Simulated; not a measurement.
# Timings for Mg6O6: PBE, PBE0 and more

Mg6O6 has 12 atoms, and is taken here as neutral and with spin multiplicity 3, which need not be its ground state. A run at the PBE0-D4/def2-TZVP level (378 basis functions) finished in 15 s, on 4 threads of an AMD EPYC 9R45 (Zen 5).

Neighbour distances: Mg–Mg 2.64 to 2.78 Å, Mg–O 1.86 to 2.24 Å, O–O 1.59 Å. Single points, run with an electronic-structure code. Settings: def2-TZVP (378 functions); unrestricted; no search from other starts. Each run used 4 threads of an AMD EPYC 9R45 (Zen 5).

| Method | Energy (hartree) | Wall time | Notes |
| --- | --- | --- | --- |
| PBE-D4 | −1651.20979 | 6.5 s | started from an earlier run |
| r²SCAN-D4 | −1652.05026 | 16 s | started from an earlier run |
| PBE0-D4 | −1651.27990 | 15 s |  |

No ratio to PBE-D4 is drawn for r²SCAN-D4 or PBE0-D4, because of different settings or a start from an earlier run.

The PBE0-D4 run was launched with `dft run in.yaml --threads 4 --pin off --events-out ev --progress --plain --max-ram 6963MiB`.

Each time is the wall time of a single run on a host shared with other jobs, which makes it rough. The program was a development build of December 2026, and later builds may differ in speed. The results hold for the settings shown, and need not be converged.
